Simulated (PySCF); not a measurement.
What RPA@PBE and G₀W₀@PBE0 cost for SiHBrF2

The system is SiHBrF2 in a periodic box. A run at the G₀W₀@PBE0 level (5 atoms, 1×1×1 k mesh) needed 28 s in PySCF, on 2 threads of an Arm Neoverse V2, building on an earlier run. Every run below took under a minute.

Cell: 5 atoms, edges of 12.000 Å, angles of 90°. Single points, computed with PySCF 2.14.0. Settings: Gaussian basis 6-31g* (all-electron); a 1×1×1 k mesh; no spin polarisation; integrals read from an earlier run. Each one ran with 2 threads of an Arm Neoverse V2.

Method     Gap (eV)  Correlation energy (eV/atom)  Wall time  Notes
RPA@PBE    –         −5.244                        32 s       16 frozen bands; time includes a second solve with a finite-size correction
G₀W₀@PBE0  14.24     –                             28 s       16 frozen bands

No cost ratio is given, because of a start from an earlier run. The 14.24 eV of G₀W₀@PBE0 is a quasiparticle gap; its starting point has 9.67 eV.

The G₀W₀@PBE0 run was launched with:
    OMP_NUM_THREADS=2 python -u run.py > log

Each time is the wall time of a single run on a shared host, where other jobs can slow it. Gaps lie between the cell's highest filled and lowest empty level on the k mesh. Results belong to these settings; their convergence is not shown here.
